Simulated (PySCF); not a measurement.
# Timings for C5H12P: PBE and PBE0

C5H12P (SMILES CC(C)(C)C[PH-]) has 18 atoms, and is taken here with a charge of −1 and with spin multiplicity 1. An NMR calculation at the PBE0/pcSseg-1 level (169 basis functions) finished in 16 s in PySCF, on 1 thread of an Intel Xeon 6975P-C (Granite Rapids). Every run below took under a minute.

Neighbour distances: C–P 1.89 Å, C–C 1.53 to 1.56 Å, P–H 1.45 Å, C–H 1.10 to 1.11 Å. NMR calculations, run with PySCF 2.14.0 (with in-house routines). Settings: pcSseg-1 (169 functions); density fitting. Hardware for each run: 1 thread of an Intel Xeon 6975P-C (Granite Rapids).
- PBE: 22 s; mean C shielding 144.8 ppm, mean H shielding 30.20 ppm, HOMO–LUMO gap 2.11 eV
- PBE0 (continuum solvent, methanol): 16 s; mean C shielding 152.6 ppm, mean H shielding 30.31 ppm, HOMO–LUMO gap 5.35 eV

No cost ratio is given, since the runs differ in settings.

Times are wall-clock times, each measured once on a host shared with other jobs, which makes it rough. The results hold for the settings shown, and need not be converged.
